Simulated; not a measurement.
# How long does PBE0 take for CH6F2NSi?

CH6F2NSi (SMILES C[Si]([NH3+])(F)F) has 11 atoms, and is taken here with a charge of +1 and with spin multiplicity 3, which need not be its ground state. A run at the PBE0/def2-TZVPD level (251 basis functions) took 74 s, on 2 threads of an Intel Xeon Platinum 8259CL (Cascade Lake). Every run below took under five minutes.

Neighbour distances include: Si–F 1.59 Å, Si–N 1.90 Å, Si–C 1.82 Å, N–H 1.03 Å. Single point, run with an electronic-structure code. Settings: def2-TZVPD (251 functions); unrestricted. PBE0 took 74 s on 2 threads of an Intel Xeon Platinum 8259CL (Cascade Lake). Result: energy −584.95972 hartree.

Another geometry was used too. Neighbour distances include: Si–F 1.58 Å, Si–N 1.90 Å, Si–C 1.86 Å, N–H 1.02 to 1.03 Å. Single point, run with an electronic-structure code. Settings: def2-SVP (104 functions); unrestricted; no search from other starts. r²SCAN-D4 took 6.0 s on 2 threads of an Intel Xeon Platinum 8259CL (Cascade Lake). Result: energy −584.73585 hartree.

The PBE0/def2-TZVPD run was launched with `dft run input.yaml --threads 2 --pin off --max-ram 4350MiB --events-out events.jsonl --progress --plain --runs-dir runs`.

Times are wall-clock times, each measured once on a shared host, where other jobs can slow it. The program was a development build of December 2026, and later builds may differ in speed. Unless noted, its times include a search for a lower state from other starts. The results hold for the settings shown, and need not be converged.
